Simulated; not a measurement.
# Timings for B3SiN4H9: r²SCAN, CCSD(T) and more

B3SiN4H9 (SMILES NB1NBNB([SiH3])N1) has 17 atoms, and is taken here as neutral and with spin multiplicity 1. A run at the CCSD(T)/def2-SVP level (161 basis functions) needed 3.6 min, on 2 threads of an AMD EPYC (Zen 3).

Neighbour distances include: B–Si 2.04 Å, B–N 1.42 to 1.46 Å, Si–H 1.51 Å, N–H 1.02 Å. Single points, computed with an electronic-structure code. Each one ran with 2 threads of an AMD EPYC (Zen 3).

| Method | Basis | Energy (hartree) | Correlation energy (hartree) | Wall time | Notes |
| --- | --- | --- | --- | --- | --- |
| MP2 | def2-TZVPP (385 functions) | −587.68965 | −1.23945 | 54 s | 12 frozen orbitals |
| CCSD(T) | def2-SVP (161 functions) | −587.12664 | −1.11062 | 3.6 min | 12 frozen orbitals |

No ratio is drawn from the two times, since the runs differ in settings.

Another geometry was used too. Neighbour distances include: B–Si 1.96 Å, B–N 1.41 to 1.43 Å, Si–H 1.48 Å, N–H 1.00 to 1.01 Å. Single point, computed with an electronic-structure code. Settings: def2-SVP (161 functions); no search from other starts. r²SCAN-D4 took 9.6 s on 2 threads of an AMD EPYC (Zen 3). Result: energy −588.24677 hartree, HOMO–LUMO gap 5.19 eV.

The CCSD(T)/def2-SVP run was launched with `dft run input.yaml --threads 2 --pin off --max-ram 5220MiB --events-out events.jsonl --progress --plain --runs-dir runs`.

Times are wall-clock times, each measured once on a shared host, where other jobs can slow it. The program was a development build of December 2026, and later builds may differ in speed. Unless noted, its times include a search for a lower state from other starts. The results hold for the settings shown, and need not be converged.
